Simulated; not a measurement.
Timings for CHBrLiSi: HF and r²SCAN

CHBrLiSi (SMILES [Li]1[Si][CH][Br]->1) has 5 atoms, and is taken here as neutral and with spin multiplicity 2. A run at the r²SCAN-D4/def2-SVP level (78 basis functions) needed 2.7 s, on 2 threads of an Intel Xeon at 2.7 GHz. Every run below took under ten seconds.

Neighbour distances include: C–Br 2.05 Å, Li–Br 2.51 Å, Si–C 1.76 Å, Li–Si 2.45 Å. Single points, computed with an electronic-structure code. Settings: unrestricted. Each run used 2 threads of an Intel Xeon at 2.7 GHz.

Method     Basis                    Energy (hartree)  Wall time  Notes
r²SCAN-D4  def2-SVP (78 functions)  −2909.31460       2.7 s      no search from other starts
HF         STO-3G (38 functions)    −2875.54767       1.9 s

No cost ratio is given, since the runs differ in settings. ⟨S²⟩ of the unrestricted determinant reaches 1.41, against 0.75 for a pure spin state.

The r²SCAN-D4/def2-SVP run was launched with:
    dft run input.yaml --threads 2 --pin off --max-ram 4350MiB --events-out events.jsonl --progress --plain --runs-dir runs

Each time is the wall time of a single run on a host shared with other jobs, which makes it rough. The times of the program are those of a development build of December 2026. Unless noted, its times include a search for a lower state from other starts. The results hold for the settings shown, and need not be converged.
